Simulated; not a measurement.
# Timings for C2HGeLi: HF and r²SCAN

C2HGeLi (SMILES [Ge][C]1[Li][CH]1) has 5 atoms, and is taken here as neutral and with spin multiplicity 3, which need not be its ground state. A run at the r²SCAN-D4/def2-SVP level (74 basis functions) finished in 4.8 s, on 1 thread of an Arm Neoverse V1. Every run below took under ten seconds.

Neighbour distances: Ge–C 1.85 Å, C–C 1.29 Å, Li–C 1.94 to 2.26 Å, C–H 1.08 Å. Single points, run with an electronic-structure code. Settings: unrestricted. Each run used 1 thread of an Arm Neoverse V1.
- r²SCAN-D4 (def2-SVP, 74 functions; no search from other starts): 4.8 s; energy −2160.85662 hartree
- HF (STO-3G, 34 functions): 1.9 s; energy −2134.32667 hartree

No ratio is drawn from the two times, since the runs differ in settings. ⟨S²⟩ of the unrestricted determinant reaches 2.18, against 2.00 for a pure spin state.

The r²SCAN-D4/def2-SVP run was launched with `dft run input.yaml --threads 1 --pin off --max-ram 2610MiB --events-out events.jsonl --progress --plain --runs-dir runs`.

Times are wall-clock times, each measured once on a shared host, where other jobs can slow it. The program was a development build of December 2026, and later builds may differ in speed. Unless noted, its times include a search for a lower state from other starts. The results hold for the settings shown, and need not be converged.
